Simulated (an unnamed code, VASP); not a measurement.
NbSbSe5: PBEsol and r²SCAN

The system is a crystal of composition NbSbSe5. A relaxation of cell and atoms at the r²SCAN+rVV10 level (7 atoms, 6×6×6 k mesh) took 95 s in the unnamed code, on 4 threads of an Arm Neoverse V2.

Starting cell: 7 atoms, space group Immm, edges of 7.059 Å, angles of 139.7°, 108.1° and 85.8°, 29.80 Å³ per atom. Relaxation of cell and atoms, computed with the unnamed code. Further output: fields on a grid. Settings: plane waves to 500 eV with PAW; a 6×6×6 k mesh; no spin polarisation. r²SCAN+rVV10 took 95 s on 4 threads of an Arm Neoverse V2. Result: relaxed volume 30.16 Å³/atom, no gap.

The cell is the same as at the start above. Single point with forces, stress and fields on a grid, computed with VASP 6.6.1. Settings: plane waves to 500 eV with PAW (Nb_sv, Sb, Se); a 6×6×6 k mesh; no spin polarisation; PBEsol. Result: no gap, pressure 0.0 GPa.

The r²SCAN+rVV10 run was launched with:
    dft run input.yaml --threads 4 --pin off --max-ram 4608MiB --backend cpu --events-out ev --progress --plain --runs-dir out

Each time is the wall time of a single run on a host shared with other jobs, which makes it rough. The unnamed code was a development build of December 2026, and later builds may differ in speed. The results hold for the settings shown, and need not be converged.
